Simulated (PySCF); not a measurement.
# The cost of calculations on C3H10AlO

C3H10AlO (SMILES CCC[O][AlH3-]) has 15 atoms, and is taken here with a charge of −1 and with spin multiplicity 1. An NMR calculation at the PBE0/pcSseg-1 level (142 basis functions) needed 21 s in PySCF, on 1 thread of an Arm Neoverse N1. Every run below took under a minute.

Neighbour distances include: Al–O 1.69 Å, C–O 1.36 Å, C–C 1.52 to 1.54 Å, Al–H 1.62 to 1.63 Å. NMR calculations with field gradients, computed with PySCF 2.14.0 (with in-house routines). Settings: pcSseg-1 (142 functions); density fitting. Each one ran with 1 thread of an Arm Neoverse N1.
- PBE (also a triplet excitation): 33 s; mean C shielding 141.4 ppm, mean H shielding 28.72 ppm, HOMO–LUMO gap 4.65 eV
- PBE0: 21 s; mean C shielding 147.6 ppm, mean H shielding 28.95 ppm, HOMO–LUMO gap 6.77 eV
- X3LYP (continuum solvent, chloroform): 23 s; mean C shielding 142.5 ppm, mean H shielding 29.10 ppm, HOMO–LUMO gap 7.31 eV

No ratio to PBE is drawn for PBE0 or X3LYP, since the runs differ in settings.

Times are wall-clock times, each measured once on a host shared with other jobs, which makes it rough. Results belong to these settings; their convergence is not shown here.
